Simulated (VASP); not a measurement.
How long does r²SCAN take for MgCd?

The system is a crystal of composition MgCd. A run at the r²SCAN level (2 atoms, 18×18×10 k mesh) needed 3.2 min in VASP, with 1 MPI rank on an Intel Xeon Platinum 8488C (Sapphire Rapids). Every run below took under five minutes.

Cell: 2 atoms, space group P-6m2, edges of 3.168, 3.168 and 4.933 Å, angles of 90°, 90° and 120°, 21.44 Å³ per atom. Single points with forces, stress and fields on a grid, computed with VASP 6.6.1. Settings: plane waves to 520 eV with PAW (Cd, Mg); no spin polarisation.

Method  k mesh    Gap (eV)  Pressure (GPa)  Wall time  Hardware
PBE     21×21×12  none      1.5             91 s       1 MPI rank, Intel Xeon Platinum 8375C (Ice Lake)
r²SCAN  18×18×10  none      −0.1            3.2 min    1 MPI rank, Intel Xeon Platinum 8488C (Sapphire Rapids)

No ratio is drawn from the two times, since the runs differ in hardware and settings. The time of r²SCAN includes a first step with PBE, which took 31 s. A busy host probably lengthened the run of r²SCAN.

Each step of the r²SCAN run was launched with:
    mpirun -np 1 vasp_std > vasp.out

Times are wall-clock times, each measured once on a shared host, where other jobs can slow it. The results hold for the settings shown, and need not be converged.
